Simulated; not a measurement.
# CH6AlClGe at 2 levels of theory: results, times and hardware

CH6AlClGe (SMILES [CH3][AlH-]1[Cl+][GeH2]1) has 10 atoms, and is taken here as neutral and with spin multiplicity 1. A run at the r²SCAN-D4/def2-SVP level (112 basis functions) needed 1.2 s, on 2 threads of an Intel Xeon 6975P-C (Granite Rapids).

Neighbour distances include: Ge–Cl 2.58 Å, Al–Ge 2.59 Å, Al–Cl 2.10 Å, Al–C 1.98 Å. Single points, computed with an electronic-structure code. Hardware for each run: 2 threads of an Intel Xeon 6975P-C (Granite Rapids).

| Method | Basis | Energy (hartree) | HOMO–LUMO gap (eV) | Wall time | Notes |
| --- | --- | --- | --- | --- | --- |
| r²SCAN-D4 | def2-SVP (112 functions) | −2820.78480 | 3.79 | 1.2 s | no search from other starts |
| HF | STO-3G (47 functions) | −2786.30771 | – | 0.20 s |  |

No cost ratio is given, since the runs differ in settings.

The r²SCAN-D4/def2-SVP run was launched with `dft run input.yaml --threads 2 --pin off --max-ram 4350MiB --events-out events.jsonl --progress --plain --runs-dir runs`.

Each time is the wall time of a single run on a host shared with other jobs, which makes it rough. The program was a development build of December 2026, and later builds may differ in speed. Unless noted, its times include a search for a lower state from other starts. Results belong to these settings; their convergence is not shown here.
